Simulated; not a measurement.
# BSi52 at 2 levels of theory: results, times and hardware

The system is a supercell of composition BSi52 with a charge of +2 per cell. A run at the HSE06 level (53 atoms, 1×1×1 shifted k mesh) took 82 s, on 8 threads of an AMD EPYC 9R45 (Zen 5), building on an earlier run. Every run below took under five minutes.

Cell: 53 atoms, edges of 11.603 Å, angles of 60°, 20.84 Å³ per atom. Single points with forces, run with an electronic-structure code. Settings: spin-polarised; total moment held. Each run used 8 threads of an AMD EPYC 9R45 (Zen 5).

| Method | Basis | k mesh | Gap (eV) | Largest force (eV/Å) | Net moment (μB) | Wall time | Notes |
| --- | --- | --- | --- | --- | --- | --- | --- |
| r²SCAN | PAW (an earlier set), 500 eV | 2×2×2 shifted | none | 0.134 | 1.00 | 37 s |  |
| HSE06 | PAW (an earlier set), 420 eV | 1×1×1 shifted | – | 0.357 | – | 82 s | started from an earlier run; also populations, field gradients and analysis of states |

No ratio is drawn from the two times, since the runs differ in settings. At one k point in this cell, the results of HSE06 may be off.

The HSE06 run was launched with `dft run input.yaml --threads 8 --pin off --max-ram 18841MiB --backend cpu --events-out ev --progress --plain --runs-dir out`.

Each time is the wall time of a single run on a host shared with other jobs, which makes it rough. The program was a development build of December 2026, and later builds may differ in speed. With spin, its times can include a search for a lower state. The results hold for the settings shown, and need not be converged.
